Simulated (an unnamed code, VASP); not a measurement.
# What r²SCAN cost for ThMo2Si2C

The system is a crystal of composition ThMo2Si2C. A relaxation at fixed volume at the r²SCAN level (6 atoms, 10×10×8 k mesh) took 28 s in the unnamed code, on 4 threads of an Intel Xeon Platinum 8488C (Sapphire Rapids).

Starting cell: 6 atoms, space group P4/mmm, edges of 4.245, 4.245 and 5.352 Å, angles of 90°, 16.08 Å³ per atom. Relaxation at fixed volume, run with the unnamed code. Settings: plane waves to 500 eV with PAW; a 10×10×8 k mesh; no spin polarisation. r²SCAN took 28 s on 4 threads of an Intel Xeon Platinum 8488C (Sapphire Rapids). Result: no gap.

Another cell: 6 atoms, space group P4/mmm, edges of 4.239, 4.239 and 5.365 Å, angles of 90°, 16.07 Å³ per atom. Single point with forces, stress and field gradients, computed with VASP 6.6.1. Settings: plane waves to 520 eV with PAW (C, Mo_sv, Si, Th); a 10×10×8 k mesh; no spin polarisation; PBE. Result: no gap, pressure 0.2 GPa, largest force 0.021 eV/Å.

A busy host probably lengthened the run of PBE.

The r²SCAN run was launched with `dft run input.yaml --threads 4 --pin off --max-ram 10240MiB --backend cpu --events-out ev --progress --plain --runs-dir out`.

Times are wall-clock times, each measured once on a host shared with other jobs, which makes it rough. The unnamed code was a development build of December 2026, and later builds may differ in speed. The results hold for the settings shown, and need not be converged.
